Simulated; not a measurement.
# Timings for BSiH3OCl2: r²SCAN, CCSD(T) and more

BSiH3OCl2 (SMILES BO[SiH](Cl)Cl) has 8 atoms, and is taken here as neutral and with spin multiplicity 1. A run at the CCSD(T)/def2-SVP level (97 basis functions) needed 6.9 s, on 2 threads of an Intel Xeon Platinum 8259CL (Cascade Lake). Every run below took under ten seconds.

Neighbour distances include: Si–Cl 2.04 to 2.05 Å, Si–O 1.65 Å, B–O 1.36 Å, Si–H 1.47 Å. Single points, run with an electronic-structure code. Hardware for each run: 2 threads of an Intel Xeon Platinum 8259CL (Cascade Lake).
- MP2 (def2-TZVPP, 230 functions; 17 frozen orbitals): 9.0 s; energy −1310.32801 hartree, correlation energy −0.82410 hartree
- CCSD(T) (def2-SVP, 97 functions; 17 frozen orbitals): 6.9 s; energy −1309.63806 hartree, correlation energy −0.68348 hartree

No ratio is drawn from the two times, since the runs differ in settings.

Another geometry was used too. Neighbour distances include: Si–Cl 2.00 to 2.01 Å, Si–O 1.60 Å, B–O 1.32 Å, Si–H 1.45 Å. Single point, run with an electronic-structure code. Settings: def2-SVP (97 functions); no search from other starts. r²SCAN-D4 took 2.2 s on 2 threads of an Intel Xeon Platinum 8259CL (Cascade Lake). Result: energy −1311.34041 hartree, HOMO–LUMO gap 5.89 eV.

The CCSD(T)/def2-SVP run was launched with `dft run input.yaml --threads 2 --pin off --max-ram 5220MiB --events-out events.jsonl --progress --plain --runs-dir runs`.

Times are wall-clock times, each measured once on a host shared with other jobs, which makes it rough. The times of the program are those of a development build of December 2026. Unless noted, its times include a search for a lower state from other starts. Results belong to these settings; their convergence is not shown here.
